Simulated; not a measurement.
# SnAsH3Te: results and run times by method

SnAsH3Te (SMILES [AsH]=[Sn-][TeH2+]) has 6 atoms, and is taken here as neutral and with spin multiplicity 1. A run at the r²SCAN-D4/def2-SVP level (99 basis functions) finished in 1.2 s, on 1 thread of an AMD EPYC 9R45 (Zen 5). Every run below took under ten seconds.

Neighbour distances: Sn–Te 2.91 Å, Sn–As 2.45 Å, Te–H 1.63 to 1.64 Å, As–H 1.51 Å. Single points, computed with an electronic-structure code. Each one ran with 1 thread of an AMD EPYC 9R45 (Zen 5).

| Method | Basis | Energy (hartree) | Wall time | Notes |
| --- | --- | --- | --- | --- |
| r²SCAN-D4 | def2-SVP (99 functions) | −2719.88184 | 1.2 s | no search from other starts; core potential |
| HF | STO-3G (75 functions) | −14721.37193 | 0.80 s |  |

No ratio is drawn from the two times, since the runs differ in settings.

The r²SCAN-D4/def2-SVP run was launched with `dft run input.yaml --threads 1 --pin off --max-ram 2610MiB --events-out events.jsonl --progress --plain --runs-dir runs`.

Times are wall-clock times, each measured once on a shared host, where other jobs can slow it. The times of the program are those of a development build of December 2026. Unless noted, its times include a search for a lower state from other starts. The results hold for the settings shown, and need not be converged.
